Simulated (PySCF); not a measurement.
# Timings for C6H9F3: WP04 and PBE0

C6H9F3 (SMILES C=CC(C)C(F)C(F)F) has 18 atoms, and is taken here as neutral and with spin multiplicity 1. An NMR calculation at the PBE0/pcSseg-1 level (198 basis functions) took 29 s in PySCF, on 1 thread of an Arm Neoverse V1. Every run below took under a minute.

Neighbour distances: C–F 1.35 to 1.38 Å, C–C 1.32 to 1.54 Å, C–H 1.08 to 1.10 Å. NMR calculations, computed with PySCF 2.14.0 (with in-house routines). Settings: pcSseg-1 (198 functions); density fitting. Each run used 1 thread of an Arm Neoverse V1.

| Method | Mean C shielding (ppm) | Mean H shielding (ppm) | HOMO–LUMO gap (eV) | Wall time | Notes |
| --- | --- | --- | --- | --- | --- |
| PBE0 | 95.8 | 27.81 | 7.89 | 29 s |  |
| WP04 | 82.8 | 28.08 | 6.83 | 30 s | continuum solvent, tetrahydrofuran |

No ratio is drawn from the two times, since the runs differ in settings.

Times are wall-clock times, each measured once on a host shared with other jobs, which makes it rough. The results hold for the settings shown, and need not be converged.
